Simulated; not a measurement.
# The cost of calculations on C3H6FNa

C3H6FNa has 11 atoms, and is taken here as neutral and with spin multiplicity 1. A run at the r²SCAN-D4/def2-SVP level (101 basis functions) needed 1.5 s, on 2 threads of an Arm Neoverse V2.

Neighbour distances include: Na–F 1.93 Å, Na–C 2.22 Å, C–F 1.53 Å, C–C 1.52 Å. Single points, computed with an electronic-structure code. Hardware for each run: 2 threads of an Arm Neoverse V2.

| Method | Basis | Energy (hartree) | Wall time | Notes |
| --- | --- | --- | --- | --- |
| r²SCAN-D4 | def2-SVP (101 functions) | −379.65539 | 1.5 s | no search from other starts |
| HF | STO-3G (35 functions) | −373.56611 | 0.12 s |  |

No ratio is drawn from the two times, since the runs differ in settings.

The r²SCAN-D4/def2-SVP run was launched with `dft run input.yaml --threads 2 --pin off --max-ram 4350MiB --events-out events.jsonl --progress --plain --runs-dir runs`.

Times are wall-clock times, each measured once on a shared host, where other jobs can slow it. The times of the program are those of a development build of December 2026. Unless noted, its times include a search for a lower state from other starts. The results hold for the settings shown, and need not be converged.
